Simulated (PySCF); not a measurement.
# Timings for C5H16BN: OLYP and PBE0

C5H16BN (SMILES [BH3-][N+](C)(C)CCC) has 23 atoms, and is taken here as neutral and with spin multiplicity 1. An NMR calculation at the PBE0/pcSseg-1 level (199 basis functions) needed 88 s in PySCF, on 1 thread of an Intel Xeon at 2.5 GHz. Every run below took under five minutes.

Neighbour distances include: C–N 1.46 to 1.47 Å, B–N 1.66 Å, C–C 1.53 to 1.54 Å, C–H 1.09 Å. NMR calculation, computed with PySCF 2.14.0 (with in-house routines). Settings: pcSseg-1 (199 functions); density fitting. PBE0 took 88 s on 1 thread of an Intel Xeon at 2.5 GHz. Result: mean C shielding 147.7 ppm, mean H shielding 29.69 ppm, HOMO–LUMO gap 8.59 eV.

Another geometry was used too. Neighbour distances include: C–N 1.46 to 1.47 Å, B–N 1.66 Å, C–C 1.52 to 1.53 Å, C–H 1.09 Å. TDDFT calculation with polarisability, computed with PySCF 2.14.0 (with in-house routines). Settings: IGLO-II (250 functions); density fitting. OLYP (3 singlets; Tamm–Dancoff) took 42 s on 1 thread of an Arm Neoverse V2. Result: lowest singlet excitation 6.41 eV, HOMO–LUMO gap 6.39 eV.

Each time is the wall time of a single run on a host shared with other jobs, which makes it rough. Results belong to these settings; their convergence is not shown here.
